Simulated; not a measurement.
# C2H4Cl2CuN2: results and run times by method

C2H4Cl2CuN2 has 11 atoms, and is taken here with a charge of +1 and with spin multiplicity 1. A run at the PBE-QIDH/def2-TZVP level (267 basis functions) finished in 14 s, on 4 threads of an Arm Neoverse V1, building on an earlier run. Every run below took under a minute.

Neighbour distances include: Cu–Cl 2.19 Å, Cu–N 2.00 Å, C–N 1.29 Å, C–C 1.47 Å. Single points, computed with an electronic-structure code. Settings: def2-TZVP (267 functions); no search from other starts. Each run used 4 threads of an Arm Neoverse V1.

| Method | Energy (hartree) | HOMO–LUMO gap (eV) | Wall time | Notes |
| --- | --- | --- | --- | --- |
| PBE-D4 | −2748.07948 | 0.45 | 4.0 s | started from an earlier run |
| PBE0-D4 | −2748.12210 | 2.43 | 8.0 s |  |
| PBE-QIDH | −2747.61717 | – | 14 s | 23 frozen orbitals; started from an earlier run |

No ratio to PBE-D4 is drawn for PBE0-D4 or PBE-QIDH, because of different settings or a start from an earlier run.

The PBE-QIDH run was launched with `dft run in.yaml --threads 4 --pin off --events-out ev --progress --plain --max-ram 4787MiB`.

Times are wall-clock times, each measured once on a shared host, where other jobs can slow it. The times of the program are those of a development build of December 2026. The results hold for the settings shown, and need not be converged.
